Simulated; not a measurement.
# Bi2H4O5: results and run times by method

Bi2H4O5 has 11 atoms, and is taken here with a charge of +1 and with spin multiplicity 2. A run at the PBE0-D4/def2-TZVP level (279 basis functions) needed 27 s, on 4 threads of an Arm Neoverse V1, building on an earlier run.

Neighbour distances: Bi–Bi 3.33 Å, Bi–O 2.14 to 2.49 Å, O–H 0.98 Å. Single points, run with an electronic-structure code. Settings: def2-TZVP (279 functions); unrestricted; no search from other starts; core potential; started from an earlier run. Hardware for each run: 4 threads of an Arm Neoverse V1.
- PBE-D4: 9.5 s; energy −807.45680 hartree
- PBE0-D4: 27 s; energy −807.34724 hartree

No ratio is drawn from the two times, because of a start from an earlier run.

The PBE0-D4 run was launched with `dft run in.yaml --threads 4 --pin off --events-out ev --progress --plain --max-ram 4787MiB`.

Times are wall-clock times, each measured once on a host shared with other jobs, which makes it rough. The times of the program are those of a development build of December 2026. Results belong to these settings; their convergence is not shown here.
